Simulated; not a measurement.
# Timings for AlSiNH4F: HF and r²SCAN

AlSiNH4F (SMILES [F][AlH2-][NH+]=[SiH]) has 8 atoms, and is taken here as neutral and with spin multiplicity 2. A run at the r²SCAN-D4/def2-SVP level (84 basis functions) finished in 5.1 s, on 2 threads of an AMD EPYC 7R43 (Zen 3).

Neighbour distances include: Al–F 1.67 Å, Si–N 1.65 Å, Al–N 1.96 Å, Si–H 1.47 Å. Single points, run with an electronic-structure code. Settings: unrestricted. Each run used 2 threads of an AMD EPYC 7R43 (Zen 3).
- r²SCAN-D4 (def2-SVP, 84 functions; no search from other starts): 5.1 s; energy −688.51592 hartree
- HF (STO-3G, 32 functions): 0.65 s; energy −678.67355 hartree

No cost ratio is given, since the runs differ in settings. ⟨S²⟩ of the unrestricted determinant reaches 1.03, against 0.75 for a pure spin state.

The r²SCAN-D4/def2-SVP run was launched with `dft run input.yaml --threads 2 --pin off --max-ram 4350MiB --events-out events.jsonl --progress --plain --runs-dir runs`.

Times are wall-clock times, each measured once on a shared host, where other jobs can slow it. The program was a development build of December 2026, and later builds may differ in speed. Unless noted, its times include a search for a lower state from other starts. The results hold for the settings shown, and need not be converged.
